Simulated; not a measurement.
# How long does CCSD(T) take for GeSiNH6Br?

GeSiNH6Br (SMILES [NH2][GeH]([SiH3])[Br]) has 10 atoms, and is taken here as neutral and with spin multiplicity 1. A run at the CCSD(T)/def2-SVP level (126 basis functions) finished in 14 s, on 2 threads of an Intel Xeon 6975P-C (Granite Rapids). Every run below took under a minute.

Neighbour distances include: Ge–Br 2.36 Å, Ge–Si 2.38 Å, Ge–N 1.83 Å, Ge–H 1.53 Å. Single points, run with an electronic-structure code. Each one ran with 2 threads of an Intel Xeon 6975P-C (Granite Rapids).
- MP2 (def2-TZVPP, 253 functions; 24 frozen orbitals): 6.3 s; energy −4995.63615 hartree, correlation energy −0.87472 hartree
- CCSD(T) (def2-SVP, 126 functions; 24 frozen orbitals): 14 s; energy −4994.79615 hartree, correlation energy −0.78992 hartree

No ratio is drawn from the two times, since the runs differ in settings.

Another geometry was used too. Neighbour distances include: Ge–Br 2.35 Å, Ge–Si 2.36 Å, Ge–N 1.82 Å, Ge–H 1.53 Å. Single point, computed with an electronic-structure code. Settings: def2-SVP (126 functions); no search from other starts. r²SCAN-D4 took 1.4 s on 2 threads of an Intel Xeon 6975P-C (Granite Rapids). Result: energy −4998.28835 hartree, HOMO–LUMO gap 5.24 eV.

The CCSD(T)/def2-SVP run was launched with `dft run input.yaml --threads 2 --pin off --max-ram 5220MiB --events-out events.jsonl --progress --plain --runs-dir runs`.

Times are wall-clock times, each measured once on a host shared with other jobs, which makes it rough. The times of the program are those of a development build of December 2026. Unless noted, its times include a search for a lower state from other starts. Results belong to these settings; their convergence is not shown here.
